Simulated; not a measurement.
# The cost of calculations on C5H6Cl2O

C5H6Cl2O (SMILES C=C(Cl)C(Cl)=C(C)O) has 14 atoms, and is taken here as neutral and with spin multiplicity 1. A run at the CCSD(T)/def2-SVP level (150 basis functions) took 92 s, on 2 threads of an Arm Neoverse V1. Every run below took under five minutes.

Neighbour distances include: C–Cl 1.76 Å, C–O 1.36 Å, C–C 1.34 to 1.50 Å, O–H 0.97 Å. Single points, computed with an electronic-structure code. Each run used 2 threads of an Arm Neoverse V1.
- MP2 (def2-TZVPP, 354 functions; 16 frozen orbitals): 32 s; energy −1188.20019 hartree, correlation energy −1.43128 hartree
- CCSD(T) (def2-SVP, 150 functions; 16 frozen orbitals): 92 s; energy −1187.37792 hartree, correlation energy −1.23214 hartree

No cost ratio is given, since the runs differ in settings.

Another geometry was used too. Neighbour distances include: C–Cl 1.74 Å, C–O 1.36 Å, C–C 1.33 to 1.50 Å, O–H 0.97 Å. Single point, run with an electronic-structure code. Settings: def2-SVP (150 functions); no search from other starts. r²SCAN-D4 took 5.1 s on 2 threads of an Arm Neoverse V1. Result: energy −1189.02550 hartree, HOMO–LUMO gap 3.85 eV.

The CCSD(T)/def2-SVP run was launched with `dft run input.yaml --threads 2 --pin off --max-ram 5220MiB --events-out events.jsonl --progress --plain --runs-dir runs`.

Times are wall-clock times, each measured once on a host shared with other jobs, which makes it rough. The times of the program are those of a development build of December 2026. Unless noted, its times include a search for a lower state from other starts. Results belong to these settings; their convergence is not shown here.
